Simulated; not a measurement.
# Timings for CH6LiSi2: PBE0 and CCSD(T)

CH6LiSi2 has 10 atoms, and is taken here with a charge of +1 and with spin multiplicity 1. A run at the CCSD(T)/def2-TZVP level (155 basis functions) needed 19 s, on 2 threads of an Arm Neoverse V1. Every run below took under a minute.

Neighbour distances include: Si–Si 2.52 Å, Si–C 1.85 to 1.92 Å, Li–Si 2.55 Å, Si–H 1.48 to 1.74 Å. Single points, run with an electronic-structure code. Each run used 2 threads of an Arm Neoverse V1.

| Method | Basis | Energy (hartree) | Correlation energy (hartree) | HOMO–LUMO gap (eV) | Wall time | Notes |
| --- | --- | --- | --- | --- | --- | --- |
| PBE0 | def2-TZVPD (194 functions) | −627.69951 | – | 5.75 | 6.0 s | also forces |
| CCSD(T) | def2-TZVP (155 functions) | −626.99335 | −0.50403 | – | 19 s | 11 frozen orbitals |

No ratio is drawn from the two times, since the runs differ in settings.

The CCSD(T)/def2-TZVP run was launched with `dft run input.yaml --threads 2 --pin off --max-ram 4350MiB --events-out events.jsonl --progress --plain --runs-dir runs`.

Each time is the wall time of a single run on a shared host, where other jobs can slow it. The times of the program are those of a development build of December 2026. Unless noted, its times include a search for a lower state from other starts. The results hold for the settings shown, and need not be converged.
